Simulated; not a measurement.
# How long does CCSD(T) take for CH3AlSiSn?

CH3AlSiSn has 7 atoms, and is taken here as neutral and with spin multiplicity 1. A run at the CCSD(T)/def2-SVP level (91 basis functions) needed 9.6 s, on 1 thread of an Arm Neoverse V1.

Neighbour distances include: Sn–Si 2.85 Å, Sn–C 2.15 Å, Si–C 1.81 Å, Al–C 1.92 Å. Single points, computed with an electronic-structure code. Settings: core potential. Each run used 1 thread of an Arm Neoverse V1.

| Method | Basis | Energy (hartree) | Correlation energy (hartree) | Wall time | Notes |
| --- | --- | --- | --- | --- | --- |
| MP2 | def2-TZVPP (207 functions) | −784.44729 | −0.66621 | 11 s | 15 frozen orbitals |
| CCSD(T) | def2-SVP (91 functions) | −783.98860 | −0.44383 | 9.6 s | 15 frozen orbitals |

No cost ratio is given, since the runs differ in settings.

The CCSD(T)/def2-SVP run was launched with `dft run input.yaml --threads 1 --pin off --max-ram 2610MiB --events-out events.jsonl --progress --plain --runs-dir runs`.

Each time is the wall time of a single run on a shared host, where other jobs can slow it. The times of the program are those of a development build of December 2026. Unless noted, its times include a search for a lower state from other starts. The results hold for the settings shown, and need not be converged.
